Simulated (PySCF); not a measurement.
# How long does PBE0 take for GeP2H4Cl?

GeP2H4Cl (SMILES [PH2][Ge-]([PH2])[Cl]) has 8 atoms, and is taken here with a charge of −1 and with spin multiplicity 1. A run at the PBE0/pcseg-1 level (101 basis functions) finished in 2.9 s in PySCF, on 1 thread of an Arm Neoverse V2.

Neighbour distances: Ge–Cl 2.68 Å, Ge–P 2.39 to 2.69 Å, P–H 1.42 to 1.44 Å. The geometry need not be a minimum. Single points, computed with PySCF 2.14.0 (with in-house routines). Settings: density fitting. Each one ran with 1 thread of an Arm Neoverse V2.

| Method | Basis | Energy (hartree) | HOMO–LUMO gap (eV) | Wall time | Notes |
| --- | --- | --- | --- | --- | --- |
| BHandHLYP | pcSseg-1 (133 functions) | −3222.11673 | 4.24 | 4.4 s | continuum solvent, benzene |
| PBE0 | pcseg-1 (101 functions) | −3221.43150 | 2.56 | 2.9 s |  |

No ratio is drawn from the two times, since the runs differ in settings.

Times are wall-clock times, each measured once on a shared host, where other jobs can slow it. The results hold for the settings shown, and need not be converged.
